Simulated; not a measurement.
# Timings for C3H12HfSSi: PBE, PBE0 and more

C3H12HfSSi has 18 atoms, and is taken here with a charge of −1 and with spin multiplicity 2. A run at the PBE0-D4/def2-TZVPD level (351 basis functions) needed 1.9 min, on 4 threads of an Arm Neoverse V2.

Neighbour distances include: Hf–S 2.48 Å, Hf–Si 3.33 Å, Hf–C 2.21 to 2.22 Å, Si–S 2.15 Å. Single points, computed with an electronic-structure code. Settings: def2-TZVPD (351 functions); unrestricted; no search from other starts; core potential. Each run used 4 threads of an Arm Neoverse V2.

| Method | Energy (hartree) | Wall time | Notes |
| --- | --- | --- | --- |
| LDA | −853.54649 | 17 s | started from an earlier run |
| PBE-D4 | −856.91060 | 19 s | started from an earlier run |
| PBE0-D4 | −856.96027 | 1.9 min |  |

No ratio to PBE-D4 is drawn for PBE0-D4, since the runs differ in settings. The highest filled level lies above zero in at least one run, where the extra charge is then held only by the finite basis.

The PBE0-D4 run was launched with `dft run in.yaml --threads 4 --pin off --events-out ev --progress --plain --max-ram 4787MiB`.

Times are wall-clock times, each measured once on a host shared with other jobs, which makes it rough. The program was a development build of December 2026, and later builds may differ in speed. Results belong to these settings; their convergence is not shown here.
